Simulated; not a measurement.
# C2NSi at 3 levels of theory: results, times and hardware

C2NSi (SMILES [C-]#[N+]C#[Si-]) has 4 atoms, and is taken here with a charge of −1 and with spin multiplicity 1. A run at the CCSD(T)/def2-TZVPPD level (159 basis functions) finished in 6.9 s, on 2 threads of an Arm Neoverse V1. Every run below took under ten seconds.

Neighbour distances: Si–C 1.66 Å, C–N 1.19 to 1.32 Å. Single points, run with an electronic-structure code. Each run used 2 threads of an Arm Neoverse V1.
- PBE0 (def2-TZVPD, 154 functions; also forces): 2.4 s; energy −420.15876 hartree, HOMO–LUMO gap 4.44 eV
- CCSD(T) (def2-TZVPPD, 159 functions; 8 frozen orbitals): 6.9 s; energy −419.72457 hartree, correlation energy −0.65489 hartree

No cost ratio is given, since the runs differ in settings.

Another geometry was used too. Neighbour distances: Si–C 1.69 Å, C–N 1.20 to 1.29 Å. Single point, computed with an electronic-structure code. Settings: def2-SVPD (84 functions); no search from other starts. r²SCAN-D4 took 1.2 s on 2 threads of an Arm Neoverse V1. Result: energy −420.09736 hartree.

The CCSD(T)/def2-TZVPPD run was launched with `dft run input.yaml --threads 2 --pin off --max-ram 4350MiB --events-out events.jsonl --progress --plain --runs-dir runs`.

Times are wall-clock times, each measured once on a shared host, where other jobs can slow it. The times of the program are those of a development build of December 2026. Unless noted, its times include a search for a lower state from other starts. The results hold for the settings shown, and need not be converged.
